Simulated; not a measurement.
# C3H3F2N at 11 levels of theory: results, times and hardware

C3H3F2N (SMILES FCN1C=C1F) has 9 atoms, and is taken here as neutral and with spin multiplicity 1. A run at the CCSD(T)/def2-TZVPP level (228 basis functions) took 2.3 min, on 4 threads of an Arm Neoverse V2. Every run below took under five minutes.

Neighbour distances: C–F 1.29 to 1.37 Å, C–N 1.40 to 1.61 Å, C–C 1.27 Å, C–H 1.07 to 1.10 Å. Single points, run with an electronic-structure code. Each run used 4 threads of an Arm Neoverse V2.

| Method | Basis | Energy (hartree) | Correlation energy (hartree) | HOMO–LUMO gap (eV) | Dipole (D) | Wall time | Notes |
| --- | --- | --- | --- | --- | --- | --- | --- |
| BLYP-D4 | def2-TZVPP (228 functions) | −370.50411 | – | 4.18 | – | 1.4 s |  |
| revPBE-D4 | def2-TZVPP (228 functions) | −370.47229 | – | 4.23 | – | 1.4 s |  |
| B97M-V | def2-TZVPP (228 functions) | −370.48142 | – | 4.84 | – | 6.0 s |  |
| r²SCAN-D4 | def2-TZVPP (228 functions) | −370.38124 | – | 4.64 | 1.91 | 3.4 s | also forces |
| HSE06-D4 | def2-TZVPP (228 functions) | −370.15749 | – | 5.75 | – | 2.1 s |  |
| PBE0-D4 | def2-TZVPP (228 functions) | −370.17471 | – | 6.54 | – | 1.9 s |  |
| r²SCAN0-D4 | def2-TZVPP (228 functions) | −370.32847 | – | 6.83 | – | 3.2 s |  |
| PBE-QIDH | def2-TZVPP (228 functions) | −370.11231 | – | – | – | 4.1 s | 6 frozen orbitals |
| MP2 | def2-QZVPP (432 functions) | −369.94542 | −1.26749 | – | – | 16 s | 6 frozen orbitals |
| RPA@PBE | def2-TZVPP (228 functions) | −370.39476 | −1.80173 | – | – | 4.2 s | 6 frozen orbitals |
| CCSD(T) | def2-TZVPP (228 functions) | −369.90029 | −1.23862 | – | – | 2.3 min | 6 frozen orbitals |

At the same numerical settings on the same kind of machine, PBE-QIDH/def2-TZVPP took about 2.9 times as long as BLYP-D4/def2-TZVPP, RPA@PBE/def2-TZVPP about 3.0 times and CCSD(T)/def2-TZVPP about 96 times. No ratio to BLYP-D4/def2-TZVPP is drawn for r²SCAN-D4/def2-TZVPP or MP2/def2-QZVPP, since the runs differ in settings.

The CCSD(T)/def2-TZVPP run was launched with `dft run in.yaml --threads 4 --pin off --events-out ev --progress --plain --max-ram 10444MiB`.

Times are wall-clock times, each measured once on a shared host, where other jobs can slow it. The times of the program are those of a development build of December 2026. Unless noted, its times include a search for a lower state from other starts. Results belong to these settings; their convergence is not shown here.
